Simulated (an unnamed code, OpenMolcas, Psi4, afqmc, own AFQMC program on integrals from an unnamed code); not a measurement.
# How long does CCSDT(Q) take for SbH3?

SbH3 has 4 atoms, and is taken here with a charge of +1 and with spin multiplicity 2. A run at the CCSDT(Q)/def2-TZVPP level (92 basis functions) finished in 13 s in the unnamed code, on one NVIDIA H100 GPU and 2 threads of an AMD EPYC 7R13 (Zen 3).

Neighbour distances: Sb–H 1.68 Å. Single points, computed with the unnamed code. Settings: core potential.

| Method | Basis | Energy (hartree) | Correlation energy (hartree) | Wall time | Hardware | Notes |
| --- | --- | --- | --- | --- | --- | --- |
| PBE | def2-TZVPP (92 functions) | −241.67386 | – | 1.3 s | 1 thread, AMD EPYC 7R13 (Zen 3) | unrestricted |
| r²SCAN | def2-TZVPP (92 functions) | −241.77854 | – | 2.8 s | 1 thread, AMD EPYC 7R13 (Zen 3) | unrestricted |
| HF | def2-TZVPP (92 functions) | −240.67823 | – | 0.58 s | 1 thread, AMD EPYC 7R13 (Zen 3) | unrestricted |
| B3LYP | def2-TZVPP (92 functions) | −241.77247 | – | 1.6 s | 1 thread, AMD EPYC 7R13 (Zen 3) | unrestricted |
| PBE0 | def2-TZVPP (92 functions) | −241.69001 | – | 1.4 s | 1 thread, AMD EPYC 7R13 (Zen 3) | unrestricted |
| ωB97M-V | def2-TZVPP (92 functions) | −241.63466 | – | 5.5 s | 1 thread, AMD EPYC 7R13 (Zen 3) | unrestricted |
| PBE-QIDH | def2-TZVPP (92 functions) | −241.40837 | – | 2.2 s | 1 thread, AMD EPYC 7R13 (Zen 3) | 9 frozen orbitals; unrestricted |
| MP2 | def2-QZVPP (172 functions) | −240.79831 | −0.11803 | 7.0 s | 1 thread, Arm Neoverse N1 | 9 frozen orbitals; unrestricted |
| RPA@PBE | def2-TZVPP (92 functions) | −240.90665 | −0.25010 | 1.9 s | 1 thread, AMD EPYC 7R13 (Zen 3) | 9 frozen orbitals; unrestricted |
| CCSD(T) | def2-TZVPP (92 functions) | −240.81633 | −0.13810 | 3.8 s | 1 thread, AMD EPYC 7R13 (Zen 3) | 9 frozen orbitals; unrestricted |
| CCSDT(Q) | def2-TZVPP (92 functions) | −240.81715 | −0.13892 | 13 s | 1 × NVIDIA H100 + 2 threads, AMD EPYC 7R13 (Zen 3) | 9 frozen orbitals; unrestricted |
| CCSDTQ | def2-SVP (41 functions) | −240.78011 | −0.11373 | 16 s | 1 × NVIDIA H100 + 2 threads, AMD EPYC 7R13 (Zen 3) | 9 frozen orbitals; unrestricted |
| full CI | def2-SVP (41 functions) | −240.77985 | – | 17 s | 1 × NVIDIA H100 + 2 threads, AMD EPYC 7R13 (Zen 3) | 9 frozen orbitals; restricted open-shell |

No ratio to PBE/def2-TZVPP is drawn for the higher levels, because of different hardware or settings or searches for a lower state. CCSDT(Q)/def2-TZVPP lies 0.82 millihartree below CCSD(T)/def2-TZVPP.

Another geometry was used too. Neighbour distances: Sb–H 1.71 Å. Single points, computed with Psi4 1.11. Settings: def2-TZVPP (92 functions); unrestricted; core potential.

| Method | Energy (hartree) | Correlation energy (hartree) | Notes |
| --- | --- | --- | --- |
| PBE | −241.65391 | – |  |
| r²SCAN | −241.75690 | – | also forces |
| HF | −240.65041 | – |  |
| PBE0 | −241.66765 | – | also forces |
| DSD-PBEP86 | −241.29279 | – | 4 frozen orbitals; density fitting for correlation |
| MP2 | −240.98343 | −0.33301 | 4 frozen orbitals |
| MP3 | −240.98829 | −0.33788 | 4 frozen orbitals |
| CCSD | −240.99677 | −0.34635 | 4 frozen orbitals |

MP2 gives 96 % of the correlation energy of CCSD.

Neighbour distances: Sb–H 1.68 Å. Single point, computed with afqmc (an in-house AFQMC program). Settings: def2-SVP (41 functions); unrestricted; 7 correlated electrons; integrals made beforehand. AFQMC/HF (phaseless, with the HF trial state; statistical error 0.91 millihartree) result: energy −240.78048 hartree.

Neighbour distances: Sb–H 1.71 Å. Single points, run with OpenMolcas 26.06. Settings: def2-TZVPP (92 functions); unrestricted; core potential. Hardware for each run: 1 thread of an Intel Xeon Platinum 8375C (Ice Lake).

| Method | Energy (hartree) |
| --- | --- |
| PBE | −241.65391 |
| r²SCAN | −241.75662 |
| HF | −240.65041 |
| PBE0 | −241.66765 |

The CCSDT(Q)/def2-TZVPP run was launched with `dft run in.yaml --threads 2 --pin off --events-out ev --progress --plain --max-ram 24576MiB --backend cuda --devices 0, --max-vram 18GiB`.

Times are wall-clock times, each measured once on a host shared with other jobs, which makes it rough. Other jobs may have used the GPU too. The times of the unnamed code are those of a development build of December 2026. Unless noted, its times include a search for a lower state from other starts. The results hold for the settings shown, and need not be converged.
